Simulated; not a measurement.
How long does CCSD(T) take for CrO4?

CrO4 has 5 atoms, and is taken here with a charge of −2 and with spin multiplicity 1. A run at the CCSD(T)/def2-TZVPD level (208 basis functions) finished in 2.6 min, on 4 threads of an Arm Neoverse V2, building on an earlier run. Every run below took under five minutes.

Neighbour distances: Cr–O 1.65 Å. Single points, computed with an electronic-structure code. Settings: def2-TZVPD (208 functions); no search from other starts; started from an earlier run. Hardware for each run: 4 threads of an Arm Neoverse V2.

Method      Energy (hartree)  Correlation energy (hartree)  HOMO–LUMO gap (eV)  Wall time  Notes
BLYP-D4     −1345.65689       –                             2.16                2.3 s
PBE-D4      −1345.09682       –                             2.19                1.8 s
r²SCAN-D4   −1345.42309       –                             2.77                3.5 s
PBE0-D4     −1344.98274       –                             3.89                2.8 s
r²SCAN0-D4  −1345.23835       –                             4.31                4.4 s
ωB97X-V     −1345.25098       –                             6.99                7.0 s
RPA@PBE     −1344.82506       −2.40874                      –                   4.8 s      9 frozen orbitals
CCSD(T)     −1344.29374       −1.75137                      –                   2.6 min    9 frozen orbitals

No ratio to PBE-D4 is drawn for the higher levels, because of a start from an earlier run. The highest filled level lies above zero in at least one run, where the extra charge is then held only by the finite basis.

The CCSD(T) run was launched with:
    dft run in.yaml --threads 4 --pin off --events-out ev --progress --plain --max-ram 3916MiB

Times are wall-clock times, each measured once on a shared host, where other jobs can slow it. The times of the program are those of a development build of December 2026. Results belong to these settings; their convergence is not shown here.
